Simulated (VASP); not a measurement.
# Timings for BaFeO3: LDA, r²SCAN and more

The system is a crystal of composition BaFeO3. A relaxation of cell and atoms at the r²SCAN level (5 atoms, 5×5×5 k mesh) took 6.1 min in VASP, with 1 MPI rank on an AMD EPYC 7R43 (Zen 3).

Starting cell: 5 atoms, space group Pm-3m, edges of 4.020 Å, angles of 90°, 12.99 Å³ per atom. Relaxations of cell and atoms, run with VASP 6.6.1. Further output: populations. Settings: spin-polarised.

| Method | Basis | k mesh | Relaxed volume (Å³/atom) | Gap (eV) | Net moment (μB) | Wall time | Hardware |
| --- | --- | --- | --- | --- | --- | --- | --- |
| LDA | PAW (Ba_sv, Fe, O), 600 eV | 7×7×7 | 11.44 | none | 3.19 | 2.6 min | 1 MPI rank, Intel Xeon Platinum 8375C (Ice Lake) |
| PBEsol-D4 | PAW (Ba_sv, Fe, O), 600 eV | 7×7×7 | 11.86 | none | 3.75 | 4.2 min | 1 MPI rank, Intel Xeon Platinum 8375C (Ice Lake) |
| r²SCAN | PAW (Ba_sv, Fe, O), 600 eV | 5×5×5 | 12.37 | none | 4.00 | 6.1 min | 1 MPI rank, AMD EPYC 7R43 (Zen 3) |
| r²SCAN | PAW (Ba_sv, Fe, O), 660 eV | 6×6×6 | 12.38 | none | 4.05 | 11 min | 1 MPI rank, Intel Xeon |

No ratio to LDA is drawn for r²SCAN (5×5×5 mesh) or r²SCAN (6×6×6 mesh), since the runs differ in hardware and settings. The time of r²SCAN (6×6×6 mesh) includes a first relaxation with PBE, which took 2.2 min.

The r²SCAN (5×5×5 mesh) run was launched with `mpirun -np 1 vasp_std > vasp.out`.

Each time is the wall time of a single run on a host shared with other jobs, which makes it rough. The results hold for the settings shown, and need not be converged.
